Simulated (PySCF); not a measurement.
KHO: results and run times by method

The system is KHO in a periodic box. A run at the G₀W₀@PBE0 level (3 atoms, 1×1×1 k mesh) took 17 s in PySCF, on 2 threads of an Intel Xeon at 2.7 GHz, building on an earlier run. Every run below took under a minute.

Cell: 3 atoms, edges of 12.000, 10.000 and 11.000 Å, angles of 90°. Single points, computed with PySCF 2.14.0. Settings: Gaussian basis 6-31g* (all-electron); a 1×1×1 k mesh; no spin polarisation; integrals read from an earlier run. Each one ran with 2 threads of an Intel Xeon at 2.7 GHz.

Method     Gap (eV)  Correlation energy (eV/atom)  Wall time  Notes
RPA@PBE    –         −2.814                        24 s       6 frozen bands; time includes a second solve with a finite-size correction
G₀W₀@PBE0  5.00      –                             17 s       6 frozen bands

No ratio is drawn from the two times, because of a start from an earlier run. The 5.00 eV of G₀W₀@PBE0 is a quasiparticle gap; its starting point has 2.89 eV.

The G₀W₀@PBE0 run was launched with:
    OMP_NUM_THREADS=2 python -u run.py > log

Times are wall-clock times, each measured once on a shared host, where other jobs can slow it. Gaps lie between the cell's highest filled and lowest empty level on the k mesh. Results belong to these settings; their convergence is not shown here.
